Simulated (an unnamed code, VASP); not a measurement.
# Al6Si10C10N6: results and run times by method

The system is an interface cell of composition Al6Si10C10N6. A run at the HSE06 level (32 atoms, 3×4×1 k mesh) needed 21 s in the unnamed code, on one NVIDIA H100 GPU and 4 threads of an AMD EPYC 7R13 (Zen 3).

Cell: 32 atoms, edges of 5.048, 3.076 and 21.414 Å, angles of 90°. Single points with forces, populations and analysis of states, run with the unnamed code. Settings: a 3×4×1 k mesh; no spin polarisation. Each one ran with one NVIDIA H100 GPU and 4 threads of an AMD EPYC 7R13 (Zen 3).
- r²SCAN (plane waves to 500 eV with PAW): 5.9 s; gap 3.07 eV, largest force 0.050 eV/Å
- HSE06 (plane waves to 420 eV with PAW; also fields on a grid): 21 s; gap 3.62 eV, largest force 0.053 eV/Å

No cost ratio is given, since the runs differ in settings.

Another structure of this composition: 32 atoms, edges of 3.096, 4.378 and 24.656 Å, angles of 90°. Single points with forces and stress, run with VASP 6.6.1. Settings: no spin polarisation. Each run used 1 MPI rank on an Intel Xeon.
- PBEsol (plane waves to 520 eV with PAW (Al, C, N, Si); 6×4×1 mesh): gap 1.31 eV, largest force 0.012 eV/Å
- r²SCAN (plane waves to 580 eV with PAW (Al, C, N, Si); 4×3×1 mesh): gap 1.82 eV, largest force 0.051 eV/Å

The HSE06 run was launched with `dft run in.yaml --threads 4 --pin off --max-ram 42750MiB --runs-dir r --events-out ev --progress --plain --backend cuda --devices 0, --max-vram 37GiB`.

Times are wall-clock times, each measured once on a shared host, where other jobs can slow it. Other jobs may have used the GPU too. The times of the unnamed code are those of a development build of December 2026. Gaps lie between the cell's highest filled and lowest empty level on the k mesh. The results hold for the settings shown, and need not be converged.
